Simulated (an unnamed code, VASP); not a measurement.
# WSe2: results and run times by method

The system is a crystal of composition WSe2. A run at the HSE06 level (3 atoms, 6×6×6 k mesh) finished in 60 min in VASP, with 1 MPI rank on an Intel Xeon.

Cell: 3 atoms, space group Fm-3m, edges of 4.373 Å, angles of 60°, 19.72 Å³ per atom. Single points, computed with VASP 6.6.1. Settings: no spin polarisation.

| Method | Basis | k mesh | Gap (eV) | Pressure (GPa) | Wall time | Hardware |
| --- | --- | --- | --- | --- | --- | --- |
| PBE | PAW (Se, W_sv), 520 eV | 8×8×8 | none | 0.8 | 17 s | 1 MPI rank, Intel Xeon 6975P-C (Granite Rapids) |
| r²SCAN | PAW (Se, W_sv), 520 eV | 8×8×8 | none | −0.7 | 61 s | 1 MPI rank, Intel Xeon 6975P-C (Granite Rapids) |
| HSE06 | PAW (Se, W_sv), 400 eV | 6×6×6 | none | −2.9 | 60 min | 1 MPI rank, Intel Xeon |

On like hardware and at like settings, r²SCAN took about 3.6 times as long as PBE. No ratio to PBE is drawn for HSE06, since the runs differ in hardware and settings. The times of r²SCAN and HSE06 include a first step with PBE, which took 13 s and 11 s.

The cell is the same as above. Single points with fields on a grid, run with the unnamed code. Settings: no spin polarisation.

| Method | Basis | k mesh | Gap (eV) | Pressure (GPa) | Hardware | Notes |
| --- | --- | --- | --- | --- | --- | --- |
| PBE | PAW, 420 eV | 6×6×6 | none | 1.7 | 4 threads, Arm Neoverse N1 | also forces and stress |
| r²SCAN | PAW, 500 eV | 6×6×6 | none | – | 4 threads, Arm Neoverse V1 | also bands on a path and Wannier functions |
| HSE06 | PAW, 420 eV | 4×4×4 | none | −3.5 | 4 threads, Arm Neoverse N1 | also forces and stress |

No ratio to PBE is drawn for r²SCAN or HSE06, since the runs differ in hardware or settings.

Starting cell: 3 atoms, space group Fm-3m, edges of 4.335 Å, angles of 60°, 19.20 Å³ per atom. Relaxation of cell and atoms, computed with VASP 6.6.1. Settings: plane waves to 550 eV with PAW (Se, W_sv); a 6×6×6 k mesh; no spin polarisation. r²SCAN+rVV10 took 8.0 min with 1 MPI rank on an AMD EPYC (Zen 3). Result: relaxed volume 19.60 Å³/atom, no gap.

The time of r²SCAN+rVV10 includes a first relaxation with PBE, which took 60 s.

Each step of the HSE06 (VASP) run was launched with `mpirun -np 1 vasp_std > vasp.out`.

Each time is the wall time of a single run on a host shared with other jobs, which makes it rough. Results belong to these settings; their convergence is not shown here.
